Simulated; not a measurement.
# Timings for C6H8NO: r²SCAN, CCSD(T) and more

C6H8NO (SMILES COc1ccc[nH+]c1) has 16 atoms, and is taken here with a charge of +1 and with spin multiplicity 1. A run at the CCSD(T)/def2-SVP level (152 basis functions) took 73 s, on 2 threads of an Intel Xeon at 2.7 GHz. Every run below took under five minutes.

Neighbour distances include: C–O 1.33 to 1.44 Å, C–N 1.35 to 1.36 Å, C–C 1.39 to 1.42 Å, N–H 1.03 Å. Single points, run with an electronic-structure code. Hardware for each run: 2 threads of an Intel Xeon at 2.7 GHz.
- MP2 (def2-TZVPP, 360 functions; 8 frozen orbitals): 32 s; energy −362.46530 hartree, correlation energy −1.38356 hartree
- CCSD(T) (def2-SVP, 152 functions; 8 frozen orbitals): 73 s; energy −361.90554 hartree, correlation energy −1.22888 hartree

No ratio is drawn from the two times, since the runs differ in settings.

Another geometry was used too. Neighbour distances include: C–O 1.32 to 1.42 Å, C–N 1.33 to 1.34 Å, C–C 1.38 to 1.41 Å, N–H 1.02 Å. Single point, computed with an electronic-structure code. Settings: def2-SVP (152 functions); no search from other starts. r²SCAN-D4 took 2.7 s on 2 threads of an Intel Xeon at 2.7 GHz. Result: energy −362.71061 hartree.

The CCSD(T)/def2-SVP run was launched with `dft run input.yaml --threads 2 --pin off --max-ram 5220MiB --events-out events.jsonl --progress --plain --runs-dir runs`.

Times are wall-clock times, each measured once on a host shared with other jobs, which makes it rough. The times of the program are those of a development build of December 2026. Unless noted, its times include a search for a lower state from other starts. Results belong to these settings; their convergence is not shown here.
